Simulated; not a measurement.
How long does MP2 take for Sc5?

Sc5 has 5 atoms, and is taken here as neutral and with spin multiplicity 6, which need not be its ground state. A run at the MP2/def2-TZVP level (225 basis functions) finished in 4.1 min, on 4 threads of an Arm Neoverse N1, building on an earlier run. Every run below took under five minutes.

Neighbour distances: Sc–Sc 2.88 to 3.01 Å. Single points, computed with an electronic-structure code. Settings: unrestricted; no search from other starts. Each run used 4 threads of an Arm Neoverse N1.

Method     Basis                      Energy (hartree)  Correlation energy (hartree)  Wall time  Notes
PBE-D4     def2-TZVP (225 functions)  −3802.27315       –                             41 s       started from an earlier run
r²SCAN-D4  def2-TZVP (225 functions)  −3803.15353       –                             3.6 min    started from an earlier run
HF         STO-3G (90 functions)      −3760.49988       –                             8.0 s
PBE0-D4    def2-TZVP (225 functions)  −3802.35589       –                             95 s       started from an earlier run
MP2        def2-TZVP (225 functions)  −3799.82279       −1.24580                      4.1 min    25 frozen orbitals; started from an earlier run

No ratio to PBE-D4/def2-TZVP is drawn for r²SCAN-D4/def2-TZVP, PBE0-D4/def2-TZVP or MP2/def2-TZVP, because of a start from an earlier run. ⟨S²⟩ of the unrestricted determinant reaches 11.36, against 8.75 for a pure spin state.

The MP2/def2-TZVP run was launched with:
    dft run in.yaml --threads 4 --pin off --events-out ev --progress --plain --max-ram 4787MiB

Each time is the wall time of a single run on a shared host, where other jobs can slow it. The program was a development build of December 2026, and later builds may differ in speed. Results belong to these settings; their convergence is not shown here.
